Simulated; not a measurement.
# How long does r²SCAN take for TiRu4?

The system is a crystal of composition TiRu4. A run at the r²SCAN level (10 atoms, 8×8×6 k mesh) needed 2.5 min, on 1 thread of an Intel Xeon Platinum 8488C (Sapphire Rapids).

Cell: 10 atoms, space group P2_1/m, edges of 4.772, 4.349 and 7.270 Å, angles of 90°, 109.7° and 90°, 14.20 Å³ per atom. Single points with forces and stress, computed with an electronic-structure code. Settings: an 8×8×6 k mesh; no spin polarisation. Each one ran with 1 thread of an Intel Xeon Platinum 8488C (Sapphire Rapids).

| Method | Basis | Gap (eV) | Pressure (GPa) | Largest force (eV/Å) | Wall time | Notes |
| --- | --- | --- | --- | --- | --- | --- |
| PBE | PAW, 420 eV | none | 0.0 | 0.001 | 6.0 min | also bands on a path, DOS, Bader charges, populations and fields on a grid |
| r²SCAN | PAW, 500 eV | none | −5.1 | 0.100 | 2.5 min |  |

No ratio is drawn from the two times, since the runs differ in settings.

The r²SCAN run was launched with `dft run input.yaml --threads 1 --pin off --max-ram 2560MiB --backend cpu --events-out ev --progress --plain --runs-dir out`.

Each time is the wall time of a single run on a host shared with other jobs, which makes it rough. The times of the program are those of a development build of December 2026. Results belong to these settings; their convergence is not shown here.
